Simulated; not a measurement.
Timings for AlGeSiH5O2: HSE06 and B2GP-PLYP

AlGeSiH5O2 has 10 atoms, and is taken here with a charge of −1 and with spin multiplicity 2. A run at the B2GP-PLYP/def2-TZVPD level (265 basis functions) needed 63 s, on 4 threads of an AMD EPYC 7B13 (Zen 3).

Neighbour distances include: Ge–Si 2.40 Å, Al–Ge 2.81 Å, Ge–O 1.82 Å, Al–Si 2.44 Å. Single point with forces, computed with an electronic-structure code. Settings: def2-TZVPD (265 functions); unrestricted; density fitting. B2GP-PLYP (21 frozen orbitals) took 63 s on 4 threads of an AMD EPYC 7B13 (Zen 3). Result: energy −2761.62731 hartree.

Another geometry was used too. Neighbour distances include: Ge–Si 2.21 Å, Al–Ge 2.59 Å, Ge–O 1.67 Å, Al–Si 2.25 Å. The geometry need not be a minimum. Single point with forces, run with an electronic-structure code. Settings: def2-SVP (121 functions); unrestricted. HSE06 took 7.5 s on 4 threads of an AMD EPYC 7B13 (Zen 3). Result: energy −2761.13934 hartree.

The B2GP-PLYP/def2-TZVPD run was launched with:
    dft run in.yaml --threads 4 --pin off --events-out ev --progress --plain --max-ram 10444MiB

Each time is the wall time of a single run on a shared host, where other jobs can slow it. The program was a development build of December 2026, and later builds may differ in speed. Unless noted, its times include a search for a lower state from other starts. Results belong to these settings; their convergence is not shown here.
